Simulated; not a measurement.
# How long does r²SCAN take for Ga6?

The system is a slab of composition Ga6. A relaxation of the atoms at the r²SCAN level (6 atoms, 12×12×1 k mesh) finished in 2.8 min, on 1 thread of an Intel Xeon 6975P-C (Granite Rapids). Every run below took under five minutes.

Starting cell: 6 atoms, edges of 2.985, 2.985 and 24.928 Å, angles of 90°, 90° and 83.4°. Relaxation of the atoms, run with an electronic-structure code. Settings: all-electron LAPW; a 9×9×1 k mesh; no spin polarisation. PBE took 74 s on 8 threads of an Intel Xeon at 2.5 GHz (Skylake/Cascade Lake). Result: no gap.

Another structure of this composition, at the start: 6 atoms, edges of 3.016, 3.016 and 24.918 Å, angles of 90°, 90° and 82.2°. Relaxation of the atoms, run with an electronic-structure code. Further output: fields on a grid. Settings: plane waves to 500 eV with PAW; a 12×12×1 k mesh; no spin polarisation. r²SCAN took 2.8 min on 1 thread of an Intel Xeon 6975P-C (Granite Rapids). Result: no gap.

The r²SCAN run was launched with `dft run input.yaml --threads 1 --pin off --max-ram 3072MiB --backend cpu --events-out ev --progress --plain --runs-dir out`.

Each time is the wall time of a single run on a shared host, where other jobs can slow it. The times of the program are those of a development build of December 2026. Results belong to these settings; their convergence is not shown here.
